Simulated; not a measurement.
# The cost of calculations on Li4MgN3H3

The system is a periodic cell of composition Li4MgN3H3. A run at the HSE06 level (11 atoms, 6×6×6 k mesh) needed 6.2 min, on 2 threads of an Intel Xeon at 2.5 GHz (Skylake/Cascade Lake). Every run below took under ten minutes.

Starting cell: 11 atoms, space group P1, edges of 5.997 Å, angles of 145°, 58.6° and 134.6°, 7.95 Å³ per atom. Relaxation of cell and atoms, run with an electronic-structure code. Settings: plane waves to 420 eV with PAW; a 6×6×6 k mesh; no spin polarisation. PBE-D3(BJ) took 3.8 min on 2 threads of an Intel Xeon at 2.5 GHz (Skylake/Cascade Lake). Result: relaxed volume 7.95 Å³/atom, gap 2.90 eV.

Another cell: 11 atoms, space group Imm2, edges of 5.997 Å, angles of 145°, 58.6° and 134.6°, 7.95 Å³ per atom. Single point with forces and stress, computed with an electronic-structure code. Settings: plane waves to 420 eV with PAW; a 6×6×6 k mesh; no spin polarisation. HSE06 took 6.2 min on 2 threads of an Intel Xeon at 2.5 GHz (Skylake/Cascade Lake). Result: gap 4.10 eV, pressure 1.5 GPa, largest force 0.409 eV/Å.

The HSE06 run was launched with `dft run input.yaml --threads 2 --pin off --max-ram 5120MiB --backend cpu --events-out ev --progress --plain --runs-dir out`.

Each time is the wall time of a single run on a shared host, where other jobs can slow it. The program was a development build of December 2026, and later builds may differ in speed. Gaps are read on the k mesh, which can miss the band edges. Results belong to these settings; their convergence is not shown here.
